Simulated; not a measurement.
# The cost of calculations on CdH2O2

CdH2O2 has 5 atoms, and is taken here as neutral and with spin multiplicity 1. A run at the CCSD(T)/def2-TZVPP level (146 basis functions) needed 20 s, on 4 threads of an AMD EPYC 7R43 (Zen 3), building on an earlier run.

Neighbour distances: Cd–O 2.01 Å, O–O 1.49 Å, Cd–H 1.63 Å, O–H 0.97 Å. Single points, computed with an electronic-structure code. Settings: no search from other starts; core potential; started from an earlier run. Hardware for each run: 4 threads of an AMD EPYC 7R43 (Zen 3).

| Method | Basis | Energy (hartree) | Correlation energy (hartree) | HOMO–LUMO gap (eV) | Wall time | Notes |
| --- | --- | --- | --- | --- | --- | --- |
| BLYP-D4 | def2-TZVP (114 functions) | −319.32755 | – | 3.47 | 0.50 s |  |
| revPBE-D4 | def2-TZVP (114 functions) | −319.39197 | – | 3.54 | 0.50 s |  |
| r²SCAN-D4 | def2-TZVP (114 functions) | −319.35881 | – | 4.15 | 1.0 s |  |
| PBE0-D4 | def2-TZVP (114 functions) | −319.20369 | – | 6.05 | 0.60 s |  |
| CCSD(T) | def2-TZVPP (146 functions) | −318.91859 | −1.22709 | – | 20 s | 2 frozen orbitals |

No ratio to BLYP-D4/def2-TZVP is drawn for r²SCAN-D4/def2-TZVP, PBE0-D4/def2-TZVP or CCSD(T)/def2-TZVPP, because of different settings or a start from an earlier run.

The CCSD(T)/def2-TZVPP run was launched with `dft run in.yaml --threads 4 --pin off --events-out ev --progress --plain --max-ram 3916MiB`.

Times are wall-clock times, each measured once on a host shared with other jobs, which makes it rough. The times of the program are those of a development build of December 2026. The results hold for the settings shown, and need not be converged.
